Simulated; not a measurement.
# How long does r²SCAN take for K2AuInI6?

The system is a crystal of composition K2AuInI6. A run at the r²SCAN level (10 atoms, 4×4×4 k mesh) took 88 s, on 2 threads of an Arm Neoverse N1.

Cell: 10 atoms, space group Fm-3m, edges of 8.404 Å, angles of 60°, 41.97 Å³ per atom. Single points with forces, stress, Bader charges and fields on a grid, computed with an electronic-structure code. Settings: plane waves to 500 eV with PAW; a 4×4×4 k mesh; no spin polarisation. Each one ran with 2 threads of an Arm Neoverse N1.

| Method | Gap (eV) | Pressure (GPa) | Largest force (eV/Å) | Wall time |
| --- | --- | --- | --- | --- |
| PBE | none | −0.1 | 0.051 | 68 s |
| r²SCAN | none | −0.7 | 0.031 | 88 s |

No ratio is drawn from the two times, since the runs differ in settings.

The r²SCAN run was launched with `dft run input.yaml --threads 2 --pin off --max-ram 4096MiB --backend cpu --events-out ev --progress --plain --runs-dir out`.

Times are wall-clock times, each measured once on a shared host, where other jobs can slow it. The program was a development build of December 2026, and later builds may differ in speed. The results hold for the settings shown, and need not be converged.
